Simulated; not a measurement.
# Si3 at 2 levels of theory: results, times and hardware

Si3 (SMILES [Si][Si][Si]) has 3 atoms, and is taken here as neutral and with spin multiplicity 3, which need not be its ground state. A run at the CCSD(T)/def2-TZVPP level (126 basis functions) needed 27 s, on 2 threads of an Arm Neoverse V2. Every run below took under a minute.

Neighbour distances: Si–Si 2.24 Å. Single points, computed with an electronic-structure code. Settings: unrestricted. Each run used 2 threads of an Arm Neoverse V2.

| Method | Basis | Energy (hartree) | Correlation energy (hartree) | Dipole (D) | Wall time | Notes |
| --- | --- | --- | --- | --- | --- | --- |
| PBE0 | def2-TZVPD (129 functions) | −867.96809 | – | 0.08 | 8.1 s | also forces |
| CCSD(T) | def2-TZVPP (126 functions) | −866.98259 | −0.32011 | – | 27 s | 15 frozen orbitals |

No ratio is drawn from the two times, since the runs differ in settings. ⟨S²⟩ of the unrestricted determinant reaches 2.58, against 2.00 for a pure spin state. The T1 diagnostic reaches 0.086, so coupled cluster is less dependable here than usual.

The CCSD(T)/def2-TZVPP run was launched with `dft run input.yaml --threads 2 --pin off --max-ram 4350MiB --events-out events.jsonl --progress --plain --runs-dir runs`.

Times are wall-clock times, each measured once on a shared host, where other jobs can slow it. The times of the program are those of a development build of December 2026. Unless noted, its times include a search for a lower state from other starts. Results belong to these settings; their convergence is not shown here.
